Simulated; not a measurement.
# How long does RPA@PBE take for MnNF4?

MnNF4 has 6 atoms, and is taken here with a charge of −2 and with spin multiplicity 3, which need not be its ground state. A run at the RPA@PBE/def2-SVPD level (146 basis functions) finished in 2.6 s, on 4 threads of an Intel Xeon 6975P-C (Granite Rapids), building on an earlier run. Every run below took under a minute.

Neighbour distances: Mn–F 1.94 to 1.96 Å, Mn–N 1.72 Å. Single points, computed with an electronic-structure code. Settings: unrestricted; no search from other starts. Each one ran with 4 threads of an Intel Xeon 6975P-C (Granite Rapids).

| Method | Basis | Energy (hartree) | Correlation energy (hartree) | Wall time | Notes |
| --- | --- | --- | --- | --- | --- |
| LDA | def2-TZVPD (245 functions) | −1600.11923 | – | 1.4 s | started from an earlier run |
| PBE-D4 | def2-TZVPD (245 functions) | −1604.77520 | – | 2.2 s | started from an earlier run |
| r²SCAN-D4 | def2-TZVPD (245 functions) | −1605.22147 | – | 4.6 s | started from an earlier run |
| HF | STO-3G (43 functions) | −1583.13122 | – | 0.25 s |  |
| PBE0-D4 | def2-TZVPD (245 functions) | −1604.73517 | – | 4.8 s | started from an earlier run |
| r²SCAN0-D4 | def2-TZVPD (245 functions) | −1605.09302 | – | 7.5 s | started from an earlier run |
| ωB97M-V | def2-TZVPD (245 functions) | −1605.21403 | – | 12 s | started from an earlier run |
| B2PLYP | def2-TZVPD (245 functions) | −1604.95266 | – | 6.0 s | 10 frozen orbitals; started from an earlier run |
| RPA@PBE | def2-SVPD (146 functions) | −1603.34690 | −2.10980 | 2.6 s | 10 frozen orbitals; started from an earlier run |

No ratio to PBE-D4/def2-TZVPD is drawn for the higher levels, because of different settings or a start from an earlier run. The highest filled level lies above zero in at least one run, where the extra charge is then held only by the finite basis. ⟨S²⟩ of the unrestricted determinant reaches 3.97, against 2.00 for a pure spin state.

The RPA@PBE/def2-SVPD run was launched with `dft run in.yaml --threads 4 --pin off --events-out ev --progress --plain --max-ram 3916MiB`.

Each time is the wall time of a single run on a shared host, where other jobs can slow it. The times of the program are those of a development build of December 2026. The results hold for the settings shown, and need not be converged.
